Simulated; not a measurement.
# Timings for Al48O71Cl: r²SCAN and HSE06

The system is a supercell of composition Al48O71Cl with a charge of +2 per cell. A run at the HSE06 level (120 atoms, 1×1×1 shifted k mesh) finished in 1.7 min, on one NVIDIA H100 GPU and 4 threads of an AMD EPYC 7R13 (Zen 3).

Cell: 120 atoms, edges of 9.548, 9.548 and 13.014 Å, angles of 90°, 90° and 120°, 8.56 Å³ per atom. Single points with forces, populations and analysis of states, run with an electronic-structure code. Settings: a 1×1×1 shifted k mesh; spin-polarised; symmetry off. Each one ran with one NVIDIA H100 GPU and 4 threads of an AMD EPYC 7R13 (Zen 3).
- r²SCAN (plane waves to 500 eV with PAW): 13 s; gap 0.07 eV, largest force 0.134 eV/Å, net moment 0.94 μB
- HSE06 (plane waves to 420 eV with PAW): 1.7 min; gap 0.28 eV, largest force 0.142 eV/Å, net moment 1.00 μB

No cost ratio is given, since the runs differ in settings. At one k point in this cell, the results of HSE06 may be off.

The HSE06 run was launched with `dft run in.yaml --threads 4 --pin off --max-ram 61750MiB --runs-dir r --events-out ev --progress --plain --backend cuda --devices 0, --max-vram 37GiB`.

Times are wall-clock times, each measured once on a shared host, where other jobs can slow it. Other jobs may have used the GPU too. The program was a development build of December 2026, and later builds may differ in speed. With spin, its times can include a search for a lower state. Gaps lie between the cell's highest filled and lowest empty level on the k mesh. The 1×1×1 mesh is coarse, and a denser one would cost more. The results hold for the settings shown, and need not be converged.
